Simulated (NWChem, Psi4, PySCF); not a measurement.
# Timings for C2H2Cl2: revPBE, CCSD and more

C2H2Cl2 has 6 atoms, and is taken here as neutral and with spin multiplicity 1.

Neighbour distances: C–Cl 1.70 Å, C–C 1.37 Å, C–H 1.08 Å. Single points, run with Psi4 1.11. Settings: aug-cc-pVDZ (118 functions).

| Method | Energy (hartree) | Correlation energy (hartree) | HOMO–LUMO gap (eV) | Dipole (D) | Wall time | Hardware | Notes |
| --- | --- | --- | --- | --- | --- | --- | --- |
| revPBE | −997.61731 | – | 4.45 | 1.03 | 42 s | 1 thread, AMD EPYC 9R45 (Zen 5) | also forces |
| r²SCAN | −997.69552 | – | 4.84 | 1.09 | 45 s | 1 thread, AMD EPYC 9R45 (Zen 5) |  |
| TPSSh | −997.83864 | – | 5.42 | 1.16 | 96 s | 1 thread, Intel Xeon 6975P-C (Granite Rapids) | also forces |
| DSD-PBEP86 | −996.96517 | – | – | – | 24 s | 1 thread, Intel Xeon 6975P-C (Granite Rapids) | 12 frozen orbitals; density fitting for correlation |
| MP3 | −996.48463 | −0.60651 | – | – | 27 s | 1 thread, Intel Xeon 6975P-C (Granite Rapids) | 12 frozen orbitals |

No ratio to revPBE is drawn for the higher levels, since the runs differ in hardware or settings.

Another geometry was used too. Neighbour distances: C–Cl 1.72 Å, C–C 1.32 Å, C–H 1.08 Å. Single points, run with NWChem 7.3.0. Hardware for each run: 1 thread of an Intel Xeon Platinum 8488C (Sapphire Rapids).

| Method | Basis | Energy (hartree) | Correlation energy (hartree) | HOMO–LUMO gap (eV) | Dipole (D) | Notes |
| --- | --- | --- | --- | --- | --- | --- |
| HF | 6-311+G** (116 functions) | −995.89778 | – | – | – | also forces |
| B3LYP | 6-31G* (72 functions) | −997.77438 | – | 6.81 | 1.41 | Cartesian functions; also forces |
| MP2 | 6-311+G** (116 functions) | −996.45764 | −0.55986 | – | – | 12 frozen orbitals; also forces |
| CCSD | 6-311+G** (116 functions) | −996.49455 | −0.59678 | – | – | 12 frozen orbitals |

No ratio to HF/6-311+G** is drawn for B3LYP/6-31G*, MP2/6-311+G** or CCSD/6-311+G**, since the runs differ in settings. MP2/6-311+G** gives 94 % of the correlation energy of CCSD/6-311+G**.

Neighbour distances: C–Cl 1.72 Å, C–C 1.32 Å, C–H 1.08 Å. NMR calculations, run with PySCF 2.14.0 (with in-house routines). Settings: pcSseg-2 (186 functions); density fitting. Each one ran with 1 thread of an Intel Xeon Platinum 8488C (Sapphire Rapids).

| Method | Mean C shielding (ppm) | Mean H shielding (ppm) | HOMO–LUMO gap (eV) |
| --- | --- | --- | --- |
| KT3 | 54.3 | 26.22 | 4.92 |
| B97-2 | 48.5 | 26.06 | 6.67 |

The CCSD/6-311+G** run was launched with `python run.py`.

Each time is the wall time of a single run on a shared host, where other jobs can slow it. The results hold for the settings shown, and need not be converged.
